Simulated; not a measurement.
# CH3Ta at 11 levels of theory: results, times and hardware

CH3Ta has 5 atoms, and is taken here with a charge of +1 and with spin multiplicity 4, which need not be its ground state. A run at the CCSDT(Q)/def2-SVP level (61 basis functions) needed 14 s, on one NVIDIA H100 GPU and 2 threads of an AMD EPYC 7R13 (Zen 3).

Neighbour distances: Ta–C 2.14 Å, C–H 1.10 to 1.11 Å. Single points, computed with an electronic-structure code. Settings: def2-SVP (61 functions); unrestricted; core potential.

| Method | Energy (hartree) | Correlation energy (hartree) | Wall time | Hardware | Notes |
| --- | --- | --- | --- | --- | --- |
| PBE | −96.45569 | – | 16 s | 1 thread, AMD EPYC 7R13 (Zen 3) |  |
| revPBE | −96.54468 | – | 15 s | 1 thread, AMD EPYC 7R13 (Zen 3) |  |
| r²SCAN | −96.49508 | – | 35 s | 1 thread, AMD EPYC 7R13 (Zen 3) |  |
| HF | −95.65815 | – | 3.0 s | 1 thread, AMD EPYC 7R13 (Zen 3) |  |
| B3LYP | −96.51022 | – | 5.5 s | 1 thread, AMD EPYC 7R13 (Zen 3) |  |
| PBE0 | −96.42773 | – | 5.5 s | 1 thread, AMD EPYC 7R13 (Zen 3) |  |
| ωB97M-V | −96.36617 | – | 23 s | 1 thread, AMD EPYC 7R13 (Zen 3) |  |
| B2PLYP | −96.24768 | – | 7.5 s | 1 thread, AMD EPYC 7R13 (Zen 3) | 5 frozen orbitals |
| RPA@PBE | −96.01110 | −0.37787 | 17 s | 1 thread, AMD EPYC 7R13 (Zen 3) | 5 frozen orbitals |
| CCSD(T) | −95.88354 | −0.22539 | 37 s | 1 thread, AMD EPYC 7R13 (Zen 3) | 5 frozen orbitals |
| CCSDT(Q) | −95.88491 | −0.22675 | 14 s | 1 × NVIDIA H100 + 2 threads, AMD EPYC 7R13 (Zen 3) | 5 frozen orbitals |

No ratio to PBE is drawn for the higher levels, because of different hardware or searches for a lower state. CCSDT(Q) lies 1.37 millihartree below CCSD(T).

The CCSDT(Q) run was launched with `dft run in.yaml --threads 2 --pin off --events-out ev --progress --plain --max-ram 24576MiB --backend cuda --devices 0, --max-vram 18GiB`.

Times are wall-clock times, each measured once on a shared host, where other jobs can slow it. Other jobs may have used the GPU too. The program was a development build of December 2026, and later builds may differ in speed. Unless noted, its times include a search for a lower state from other starts. The results hold for the settings shown, and need not be converged.
